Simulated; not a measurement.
# What PBE and CCSD(T) cost for C8H15NSi

C8H15NSi has 25 atoms, and is taken here as neutral and with spin multiplicity 1. A run at the CCSD(T)/def2-TZVP level (406 basis functions) took 39 s, on one NVIDIA H100 GPU and 2 threads of an AMD EPYC 7R13 (Zen 3), building on an earlier run. Every run below took under a minute.

Neighbour distances include: Si–N 1.76 Å, Si–C 1.88 Å, C–N 1.45 Å, C–C 1.35 Å. Single points, computed with an electronic-structure code. Settings: no search from other starts. Hardware for each run: one NVIDIA H100 GPU and 2 threads of an AMD EPYC 7R13 (Zen 3).

| Method | Basis | Energy (hartree) | Correlation energy (hartree) | HOMO–LUMO gap (eV) | Dipole (D) | Wall time | Notes |
| --- | --- | --- | --- | --- | --- | --- | --- |
| PBE-D4 | def2-TZVP (406 functions) | −657.59429 | – | 3.10 | – | 3.0 s | density fitting; started from an earlier run |
| r²SCAN | def2-mTZVP (238 functions) | −657.91532 | – | – | 0.23 | 4.6 s | also forces |
| HF | 6-31G (124 functions) | −654.80217 | – | 12.44 | – | 1.4 s |  |
| B3LYP-D4 | 6-31G (124 functions) | −657.99364 | – | 4.97 | – | 2.7 s |  |
| PBE0-D4 | def2-TZVP (406 functions) | −657.66478 | – | 5.34 | – | 3.1 s | density fitting; started from an earlier run |
| RPA@PBE | def2-TZVP (406 functions) | −657.72909 | −2.67410 | – | – | 6.0 s | 14 frozen orbitals; started from an earlier run |
| CCSD(T) | def2-TZVP (406 functions) | −656.94251 | −1.78453 | – | – | 39 s | 14 frozen orbitals; started from an earlier run |

No ratio to PBE-D4/def2-TZVP is drawn for the higher levels, because of different settings or a start from an earlier run.

The CCSD(T)/def2-TZVP run was launched with `dft run in.yaml --threads 2 --pin off --events-out ev --progress --plain --max-ram 22528MiB --backend cuda --devices 0, --max-vram 18GiB`.

Each time is the wall time of a single run on a shared host, where other jobs can slow it. Other jobs may have used the GPU too. The program was a development build of December 2026, and later builds may differ in speed. The results hold for the settings shown, and need not be converged.
